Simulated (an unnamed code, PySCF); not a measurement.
Timings for CH3AlCl: CCSD(T) and more

CH3AlCl (SMILES [CH3][Al+][Cl]) has 6 atoms, and is taken here with a charge of +1 and with spin multiplicity 1. A run at the CCSD(T)/def2-TZVPP level (157 basis functions) needed 11 s in the unnamed code, on 1 thread of an Intel Xeon 6975P-C (Granite Rapids).

Neighbour distances: Al–Cl 2.03 Å, Al–C 1.91 Å, C–H 1.10 Å. Single points, run with the unnamed code. Hardware for each run: 1 thread of an Intel Xeon 6975P-C (Granite Rapids).

Method   Basis                       Energy (hartree)  Correlation energy (hartree)  HOMO–LUMO gap (eV)  Wall time  Notes
PBE0     def2-TZVPD (153 functions)  −742.04084        –                             7.85                2.7 s      also forces
CCSD(T)  def2-TZVPP (157 functions)  −741.34325        −0.46857                      –                   11 s       11 frozen orbitals

No ratio is drawn from the two times, since the runs differ in settings.

Another geometry was used too. Neighbour distances: Al–Cl 2.02 Å, Al–C 1.90 Å, C–H 1.10 Å. Single points, computed with PySCF 2.14.0 (with in-house routines). Settings: def2-TZVP (123 functions); density fitting. Hardware for each run: 1 thread of an Arm Neoverse V2.

Method        Energy (hartree)  HOMO–LUMO gap (eV)
OPBE          −742.27785        6.02
HF            −740.87338        14.04
B3LYP-D3(BJ)  −742.40365        7.29

No ratio to OPBE is drawn for B3LYP-D3(BJ), because of a very short run.

The CCSD(T)/def2-TZVPP run was launched with:
    dft run input.yaml --threads 1 --pin off --max-ram 2610MiB --events-out events.jsonl --progress --plain --runs-dir runs

Times are wall-clock times, each measured once on a shared host, where other jobs can slow it. The unnamed code was a development build of December 2026, and later builds may differ in speed. Unless noted, its times include a search for a lower state from other starts. The results hold for the settings shown, and need not be converged.
